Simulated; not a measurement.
# What PBE and CCSDTQ cost for WH

WH has 2 atoms, and is taken here as neutral and with spin multiplicity 6, which need not be its ground state. A run at the CCSDTQ/def2-TZVP level (46 basis functions) finished in 37 s, on one NVIDIA H100 GPU and 2 threads of an AMD EPYC 7R13 (Zen 3).

Neighbour distances: W–H 1.71 Å. The geometry need not be a minimum. Single points, run with an electronic-structure code. Settings: core potential.

| Method | Basis | Energy (hartree) | Correlation energy (hartree) | Wall time | Hardware | Notes |
| --- | --- | --- | --- | --- | --- | --- |
| PBE | def2-SVP (37 functions) | −67.56799 | – | 0.78 s | 1 thread, Arm Neoverse V2 | unrestricted |
| revPBE | def2-SVP (37 functions) | −67.61380 | – | 0.78 s | 1 thread, Arm Neoverse V2 | unrestricted |
| r²SCAN | def2-SVP (37 functions) | −67.57918 | – | 1.6 s | 1 thread, Arm Neoverse V2 | unrestricted |
| HF | def2-SVP (37 functions) | −66.91069 | – | 0.27 s | 1 thread, Arm Neoverse V2 | unrestricted |
| B3LYP | def2-SVP (37 functions) | −67.55660 | – | 0.90 s | 1 thread, Arm Neoverse V2 | unrestricted |
| PBE0 | def2-SVP (37 functions) | −67.52851 | – | 0.87 s | 1 thread, Arm Neoverse V2 | unrestricted |
| ωB97M-V | def2-SVP (37 functions) | −67.43133 | – | 4.1 s | 1 thread, Arm Neoverse V2 | unrestricted |
| B2PLYP | def2-SVP (37 functions) | −67.32054 | – | 1.1 s | 1 thread, Arm Neoverse V2 | 4 frozen orbitals; unrestricted |
| MP2 | def2-SVP (37 functions) | −66.99049 | −0.07980 | 0.62 s | 1 thread, AMD EPYC | 4 frozen orbitals; unrestricted; also forces |
| RPA@PBE | def2-SVP (37 functions) | −67.07802 | −0.18340 | 1.2 s | 1 thread, Arm Neoverse V2 | 4 frozen orbitals; unrestricted |
| CCSD(T) | def2-SVP (37 functions) | −67.00767 | −0.09699 | 0.78 s | 1 thread, Arm Neoverse V2 | 4 frozen orbitals; unrestricted |
| CCSD(T) | def2-QZVPP (111 functions) | −67.05488 | −0.13007 | 13 s | 1 × NVIDIA H100 + 2 threads, AMD EPYC 7R13 (Zen 3) | 4 frozen orbitals; unrestricted |
| CCSDT | def2-SVP (37 functions) | −67.00440 | −0.10125 | 2.0 s | 1 thread, Arm Neoverse V2 | 4 frozen orbitals; restricted open-shell; density fitting |
| CCSDT(Q) | def2-SVP (37 functions) | −67.00817 | −0.09748 | 3.8 s | 1 thread, Arm Neoverse V2 | 4 frozen orbitals; unrestricted |
| full CI | def2-SVP (37 functions) | −67.00437 | – | 7.0 min | 1 thread, Arm Neoverse V2 | 4 frozen orbitals; restricted open-shell |

No ratio to PBE/def2-SVP is drawn for the higher levels, because of different hardware or settings or searches for a lower state. CCSDT(Q)/def2-SVP lies 0.50 millihartree below CCSD(T)/def2-SVP.

Another geometry was used too. Neighbour distances: W–H 1.69 Å. Single points, run with an electronic-structure code. Settings: unrestricted; core potential.

| Method | Basis | Energy (hartree) | Correlation energy (hartree) | Wall time | Hardware | Notes |
| --- | --- | --- | --- | --- | --- | --- |
| PBE | def2-TZVPP (70 functions) | −67.57686 | – | 0.88 s | 1 thread, Intel Xeon 6975P-C (Granite Rapids) |  |
| CCSDTQ | def2-TZVP (46 functions) | −67.02717 | −0.10567 | 37 s | 1 × NVIDIA H100 + 2 threads, AMD EPYC 7R13 (Zen 3) | 4 frozen orbitals |

No cost ratio is given, since the runs differ in hardware and settings.

The CCSDTQ/def2-TZVP run was launched with `dft run in.yaml --threads 2 --pin off --events-out ev --progress --plain --max-ram 49920MiB --backend cuda --devices 0, --max-vram 37GiB`.

Each time is the wall time of a single run on a shared host, where other jobs can slow it. Other jobs may have used the GPU too. The program was a development build of December 2026, and later builds may differ in speed. Unless noted, its times include a search for a lower state from other starts. The results hold for the settings shown, and need not be converged.
